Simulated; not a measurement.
# Timings for N5H16: PBE, PBE0 and more

N5H16 (SMILES N.N.N.N.[NH4+]) has 21 atoms, and is taken here with a charge of +1 and with spin multiplicity 1. A geometry optimisation at the PBE0-D4/def2-TZVP level (251 basis functions) finished in 84 s, on 4 threads of an Intel Xeon Platinum 8488C (Sapphire Rapids). Every run below took under five minutes.

Neighbour distances at the start: N–H 1.03 to 1.07 Å. No bond of normal length joins its 5 pieces, which come within 1.83 Å. Geometry optimisations, computed with an electronic-structure code.

| Method | Basis | Energy (hartree) | Wall time | Hardware |
| --- | --- | --- | --- | --- |
| PBE-D4 | def2-SVP (150 functions) | −282.67857 | 2.4 min | 4 threads, AMD EPYC (Zen 3) |
| HF | 6-31G* (107 functions) | −281.39372 | 44 s | 4 threads, AMD EPYC (Zen 3) |
| PBE0-D4 | def2-TZVP (251 functions) | −283.04162 | 84 s | 4 threads, Intel Xeon Platinum 8488C (Sapphire Rapids) |

No ratio to PBE-D4/def2-SVP is drawn for PBE0-D4/def2-TZVP, since the runs differ in hardware and settings.

The PBE0-D4/def2-TZVP run was launched with `dft run input.yaml --threads 4 --pin off --max-ram 10240MiB --backend cpu --events-out ev --progress --plain --runs-dir out`.

Each time is the wall time of a single run on a host shared with other jobs, which makes it rough. The times of the program are those of a development build of December 2026. Unless noted, its times include a search for a lower state from other starts. The results hold for the settings shown, and need not be converged.
